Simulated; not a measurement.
# How long does r²SCAN take for SrTl?

The system is a crystal of composition SrTl. A run at the r²SCAN level (2 atoms, 14×14×14 k mesh) took 36 s, on 1 thread of an AMD EPYC 9R45 (Zen 5).

Cell: 2 atoms, space group Pm-3m, edges of 4.112, 4.112 and 4.111 Å, angles of 90°, 34.75 Å³ per atom. Single points with forces, stress, bands on a path, DOS, Bader charges, populations and fields on a grid, computed with an electronic-structure code. Settings: a 14×14×14 k mesh; no spin polarisation. Hardware for each run: 1 thread of an AMD EPYC 9R45 (Zen 5).
- PBE (plane waves to 420 eV with PAW): 18 s; no gap, pressure 0.0 GPa
- r²SCAN (plane waves to 500 eV with PAW): 36 s; no gap, pressure −0.9 GPa

No ratio is drawn from the two times, since the runs differ in settings.

The r²SCAN run was launched with `dft run input.yaml --threads 1 --pin off --max-ram 2560MiB --backend cpu --events-out ev --progress --plain --runs-dir out`.

Each time is the wall time of a single run on a host shared with other jobs, which makes it rough. The program was a development build of December 2026, and later builds may differ in speed. Results belong to these settings; their convergence is not shown here.
